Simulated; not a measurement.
# What PBEsol and r²SCAN cost for Hf7ZrSi4

The system is a crystal of composition Hf7ZrSi4. A relaxation of cell and atoms at the r²SCAN level (12 atoms, 8×6×6 k mesh) needed 6.7 min, on 2 threads of an Intel Xeon 6975P-C (Granite Rapids).

Starting cell: 12 atoms, space group Amm2, edges of 5.183, 6.568 and 6.568 Å, angles of 90°, 18.64 Å³ per atom. Relaxation of cell and atoms, run with an electronic-structure code. Further output: fields on a grid. Settings: plane waves to 500 eV with PAW; an 8×6×6 k mesh; no spin polarisation. r²SCAN took 6.7 min on 2 threads of an Intel Xeon 6975P-C (Granite Rapids). Result: relaxed volume 18.64 Å³/atom, no gap.

Starting cell: 12 atoms, space group Amm2, edges of 5.158, 6.516 and 6.516 Å, angles of 90°, 18.25 Å³ per atom. Relaxation of cell and atoms, run with an electronic-structure code. Further output: fields on a grid. Settings: plane waves to 420 eV with PAW; an 8×6×6 k mesh; no spin polarisation. PBEsol took 13 min on 2 threads of an Arm Neoverse V1. Result: relaxed volume 18.26 Å³/atom, no gap.

The r²SCAN run was launched with `dft run input.yaml --threads 2 --pin off --max-ram 5120MiB --backend cpu --events-out ev --progress --plain --runs-dir out`.

Each time is the wall time of a single run on a host shared with other jobs, which makes it rough. The times of the program are those of a development build of December 2026. The results hold for the settings shown, and need not be converged.
